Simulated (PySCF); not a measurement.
# C4H6OS: results and run times by method

C4H6OS (SMILES COC(C)=C=S) has 12 atoms, and is taken here as neutral and with spin multiplicity 1. A TDDFT calculation at the PBE0/def2-SVPD level (178 basis functions) took 17 s in PySCF, on 1 thread of an Arm Neoverse V1. Every run below took under a minute.

Neighbour distances: C–S 1.57 Å, C–O 1.37 to 1.41 Å, C–C 1.31 to 1.50 Å, C–H 1.09 to 1.10 Å. TDDFT calculations with polarisability, run with PySCF 2.14.0 (with in-house routines). Settings: density fitting.

| Method | Basis | Lowest singlet excitation (eV) | HOMO–LUMO gap (eV) | Wall time | Hardware | Notes |
| --- | --- | --- | --- | --- | --- | --- |
| B97-D | def2-TZVP (228 functions) | 1.53 | 1.38 | 32 s | 1 thread, Arm Neoverse V2 | 6 singlets; Tamm–Dancoff |
| revPBE | def2-SVPD (178 functions) | 1.47 | 1.31 | 25 s | 1 thread, Arm Neoverse V2 | 6 singlets and 2 triplets |
| PBE0 | def2-SVPD (178 functions) | 1.55 | 3.31 | 17 s | 1 thread, Arm Neoverse V1 | 6 singlets and 2 triplets |

No ratio to B97-D/def2-TZVP is drawn for PBE0/def2-SVPD, since the runs differ in hardware and settings.

Each time is the wall time of a single run on a host shared with other jobs, which makes it rough. The results hold for the settings shown, and need not be converged.
